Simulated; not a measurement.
# The cost of calculations on GeSiH5SF

GeSiH5SF (SMILES F[SiH](S)[GeH3]) has 9 atoms, and is taken here as neutral and with spin multiplicity 1. A run at the CCSD(T)/def2-TZVPP level (233 basis functions) took 2.6 min, on 4 threads of an Arm Neoverse V1.

Neighbour distances include: Ge–Si 2.38 Å, Si–S 2.12 Å, Si–F 1.60 Å, Ge–H 1.54 Å. Single points, run with an electronic-structure code. Each one ran with 4 threads of an Arm Neoverse V1.

| Method | Basis | Energy (hartree) | Correlation energy (hartree) | HOMO–LUMO gap (eV) | Dipole (D) | Wall time | Notes |
| --- | --- | --- | --- | --- | --- | --- | --- |
| PBE-D4 | def2-TZVPP (233 functions) | −2866.96621 | – | 5.56 | 1.21 | 2.7 s | also forces |
| r²SCAN-D4 | def2-TZVPP (233 functions) | −2867.59821 | – | 6.12 | 1.25 | 6.0 s | also forces |
| PBE0-D4 | def2-TZVPP (233 functions) | −2867.08503 | – | 7.58 | – | 3.7 s |  |
| ωB97M-V | def2-TZVPP (233 functions) | −2867.50311 | – | 11.48 | 1.27 | 14 s | also forces |
| ωB97X-V | def2-TZVPP (233 functions) | −2867.36973 | – | 11.92 | – | 9.5 s |  |
| B2PLYP | def2-TZVPP (233 functions) | −2867.02612 | – | – | – | 6.0 s | 20 frozen orbitals |
| MP2 | def2-QZVPP (436 functions) | −2865.54010 | −1.12651 | – | – | 22 s | 20 frozen orbitals |
| CCSD(T) | def2-TZVPP (233 functions) | −2865.23157 | −0.88557 | – | – | 2.6 min | 20 frozen orbitals |

With matching settings and hardware, r²SCAN-D4/def2-TZVPP took about 2.3 times as long as PBE-D4/def2-TZVPP, and ωB97M-V/def2-TZVPP about 5.1 times. No ratio to PBE-D4/def2-TZVPP is drawn for the other higher levels, since the runs differ in settings.

The CCSD(T)/def2-TZVPP run was launched with `dft run in.yaml --threads 4 --pin off --events-out ev --progress --plain --max-ram 10444MiB`.

Each time is the wall time of a single run on a host shared with other jobs, which makes it rough. The program was a development build of December 2026, and later builds may differ in speed. Unless noted, its times include a search for a lower state from other starts. The results hold for the settings shown, and need not be converged.
